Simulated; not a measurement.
# Timings for CH5NSSn: r²SCAN and r²SCANh

CH5NSSn (SMILES C[S][Sn][NH2]) has 9 atoms, and is taken here as neutral and with spin multiplicity 3, which need not be its ground state. A run at the r²SCANh-D3(BJ)-ATM/def2-TZVPD level (221 basis functions) finished in 48 s, on 4 threads of an Arm Neoverse V2. Every run below took under a minute.

Neighbour distances include: Sn–S 2.44 Å, Sn–N 2.02 Å, C–S 1.81 Å, N–H 1.01 Å. Single point, run with an electronic-structure code. Settings: def2-TZVPD (221 functions); unrestricted; scalar-relativistic; core potential. r²SCANh-D3(BJ)-ATM took 48 s on 4 threads of an Arm Neoverse V2. Result: energy −709.34424 hartree.

Another geometry was used too. Neighbour distances include: Sn–S 2.46 Å, Sn–N 2.04 Å, C–S 1.82 Å, N–H 1.01 Å. Single point, computed with an electronic-structure code. Settings: def2-SVP (97 functions); unrestricted; no search from other starts; core potential. r²SCAN-D4 took 3.3 s on 2 threads of an Arm Neoverse V2. Result: energy −708.08600 hartree.

The r²SCANh-D3(BJ)-ATM/def2-TZVPD run was launched with `dft run in.yaml --threads 4 --pin off --events-out ev --progress --plain --max-ram 10444MiB`.

Times are wall-clock times, each measured once on a host shared with other jobs, which makes it rough. The times of the program are those of a development build of December 2026. Unless noted, its times include a search for a lower state from other starts. The results hold for the settings shown, and need not be converged.
